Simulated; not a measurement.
# How long does HSE06 take for BaAg2As2?

The system is a crystal of composition BaAg2As2. A run at the HSE06 level (5 atoms, 4×4×4 k mesh) took 42 s, on 4 threads of an Arm Neoverse V1.

Cell: 5 atoms, space group I4/mmm, edges of 6.492 Å, angles of 138.8°, 138.8° and 59.7°, 23.55 Å³ per atom. Single points with forces and stress, run with an electronic-structure code. Settings: no spin polarisation.

| Method | Basis | k mesh | Gap (eV) | Pressure (GPa) | Largest force (eV/Å) | Wall time | Hardware | Notes |
| --- | --- | --- | --- | --- | --- | --- | --- | --- |
| PBE | PAW, 420 eV | 6×6×6 | none | 1.1 | 0.038 | 2.9 s | 4 threads, Arm Neoverse V1 |  |
| r²SCAN | PAW, 500 eV | 8×8×8 | none | 0.0 | 0.001 | 18 s | 2 threads, AMD EPYC 7R13 (Zen 3) | also bands on a path and fields on a grid |
| HSE06 | PAW, 420 eV | 4×4×4 | none | 0.1 | 0.246 | 42 s | 4 threads, Arm Neoverse V1 |  |

No ratio to PBE is drawn for r²SCAN or HSE06, since the runs differ in hardware or settings.

Starting cell: 5 atoms, space group I4/mmm, edges of 6.334 Å, angles of 137.4°, 137.4° and 61.8°, 23.02 Å³ per atom. Relaxations of cell and atoms, run with an electronic-structure code. Settings: an 8×8×8 k mesh; no spin polarisation. Each run used 2 threads of an Arm Neoverse V1.

| Method | Basis | Relaxed volume (Å³/atom) | Gap (eV) | Wall time |
| --- | --- | --- | --- | --- |
| PBE | PAW (an earlier set), 420 eV | 23.97 | none | 73 s |
| r²SCAN | PAW (an earlier set), 500 eV | 23.53 | none | 2.2 min |

No ratio is drawn from the two times, since the runs differ in settings.

The HSE06 run was launched with `dft run input.yaml --threads 4 --pin off --max-ram 4608MiB --backend cpu --events-out ev --progress --plain --runs-dir out`.

Times are wall-clock times, each measured once on a host shared with other jobs, which makes it rough. The times of the program are those of a development build of December 2026. The 4×4×4 mesh is coarse, and a denser one would cost more. Results belong to these settings; their convergence is not shown here.
